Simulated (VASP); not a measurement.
# How long does r²SCAN take for Zr3B4P4S6?

The system is an interface cell of composition Zr3B4P4S6. A run at the r²SCAN+rVV10 level (17 atoms, 6×6×1 k mesh) needed 1.8 h in VASP, with 1 MPI rank on an Intel Xeon.

Cell: 17 atoms, edges of 6.357, 6.357 and 21.100 Å, angles of 90°, 90° and 120°. Single point with forces and stress, run with VASP 6.6.1. Settings: plane waves to 420 eV with PAW (B, P, S, Zr_sv); a 6×6×1 k mesh; no spin polarisation. revPBE-D3(BJ) took 26 min with 1 MPI rank on an Intel Xeon. Result: gap 0.29 eV, largest force 0.006 eV/Å.

Another structure of this composition: 17 atoms, edges of 6.387, 6.387 and 21.100 Å, angles of 90°, 90° and 120°. Single point with forces and stress, computed with VASP 6.6.1. Settings: plane waves to 460 eV with PAW (B, P, S, Zr_sv); a 6×6×1 k mesh; no spin polarisation. r²SCAN+rVV10 took 1.8 h with 1 MPI rank on an Intel Xeon. Result: gap 0.27 eV, largest force 0.010 eV/Å.

The time of r²SCAN+rVV10 includes a first step with PBE, which took 29 min.

Each step of the r²SCAN+rVV10 run was launched with `mpirun -np 1 vasp_std > vasp.out`.

Times are wall-clock times, each measured once on a host shared with other jobs, which makes it rough. Gaps lie between the cell's highest filled and lowest empty level on the k mesh. Results belong to these settings; their convergence is not shown here.
